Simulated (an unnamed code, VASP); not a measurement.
# The cost of calculations on Hf2C

The system is a crystal of composition Hf2C. A relaxation of cell and atoms at the r²SCAN level (6 atoms, 8×8×12 k mesh) finished in 7.0 min in the unnamed code, on 1 thread of an Intel Xeon at 2.7 GHz.

Starting cell: 6 atoms, space group P4_2/mnm, edges of 5.368, 5.368 and 3.276 Å, angles of 90°, 15.73 Å³ per atom. Relaxation of cell and atoms, run with the unnamed code. Settings: plane waves to 500 eV with PAW; an 8×8×12 k mesh; no spin polarisation. r²SCAN took 7.0 min on 1 thread of an Intel Xeon at 2.7 GHz. Result: relaxed volume 16.33 Å³/atom, no gap.

Starting cell: 6 atoms, space group Pnnm, edges of 5.215, 5.374 and 3.510 Å, angles of 90°, 16.39 Å³ per atom. Relaxation of cell and atoms, computed with VASP 6.6.1. Settings: plane waves to 600 eV with PAW (C, Hf_pv); a 4×4×6 k mesh; no spin polarisation; PBE. Result: relaxed volume 16.43 Å³/atom, no gap.

The r²SCAN run was launched with `dft run input.yaml --threads 1 --pin off --max-ram 2560MiB --backend cpu --events-out ev --progress --plain --runs-dir out`.

Each time is the wall time of a single run on a shared host, where other jobs can slow it. The times of the unnamed code are those of a development build of December 2026. Results belong to these settings; their convergence is not shown here.
